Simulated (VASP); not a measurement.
# What PBE and r²SCAN cost for HfN

The system is a slab of composition HfN. A run at the r²SCAN level (2 atoms, 9×9×1 k mesh) finished in 3.1 min in VASP, with 1 MPI rank on an AMD EPYC (Zen 5). Every run below took under five minutes.

Cell: 2 atoms, edges of 3.200, 3.200 and 16.000 Å, angles of 90°. Single point with forces and stress, run with VASP 6.6.1. Settings: plane waves to 580 eV with PAW (Hf_pv, N); a 9×9×1 k mesh; no spin polarisation. r²SCAN took 3.1 min with 1 MPI rank on an AMD EPYC (Zen 5). Result: no gap.

The time of r²SCAN includes a first step with PBE, which took 53 s.

Another structure of this composition: 2 atoms, edges of 3.216, 3.216 and 16.000 Å, angles of 90°. Single point with forces and stress, run with VASP 6.6.1. Settings: plane waves to 520 eV with PAW (Hf_pv, N); an 11×11×1 k mesh; no spin polarisation. PBE took 50 s with 1 MPI rank on an AMD EPYC (Zen 5). Result: no gap.

Each step of the r²SCAN run was launched with `mpirun -np 1 vasp_std > vasp.out`.

Each time is the wall time of a single run on a shared host, where other jobs can slow it. Results belong to these settings; their convergence is not shown here.
